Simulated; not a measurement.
# Zr6H16O20 at 3 levels of theory: results, times and hardware

Zr6H16O20 has 42 atoms, and is taken here with a charge of −1 and with spin multiplicity 2. A run at the PBE0-D4/def2-SVP level (546 basis functions) needed 12 s, on one NVIDIA H100 GPU and 2 threads of an AMD EPYC 7R13 (Zen 3).

Neighbour distances: Zr–Zr 3.23 to 4.36 Å, Zr–O 1.94 to 2.43 Å, Zr–H 2.53 Å, O–H 0.97 to 1.02 Å. Single points, computed with an electronic-structure code. Settings: def2-SVP (546 functions); unrestricted; no search from other starts; density fitting; core potential. Each run used one NVIDIA H100 GPU and 2 threads of an AMD EPYC 7R13 (Zen 3).

| Method | Energy (hartree) | Wall time | Notes |
| --- | --- | --- | --- |
| PBE-D4 | −1795.68990 | 8.6 s | started from an earlier run |
| PBE0-D4 | −1795.47427 | 12 s |  |
| r²SCANh-D4 | −1796.37837 | 15 s | started from an earlier run |

No ratio to PBE-D4 is drawn for PBE0-D4 or r²SCANh-D4, because of different settings or a start from an earlier run. The highest filled level lies above zero in at least one run, where the extra charge is then held only by the finite basis.

The PBE0-D4 run was launched with `dft run in.yaml --threads 2 --pin off --events-out ev --progress --plain --max-ram 22528MiB --backend cuda --devices 0, --max-vram 18GiB`.

Each time is the wall time of a single run on a shared host, where other jobs can slow it. Other jobs may have used the GPU too. The times of the program are those of a development build of December 2026. The results hold for the settings shown, and need not be converged.
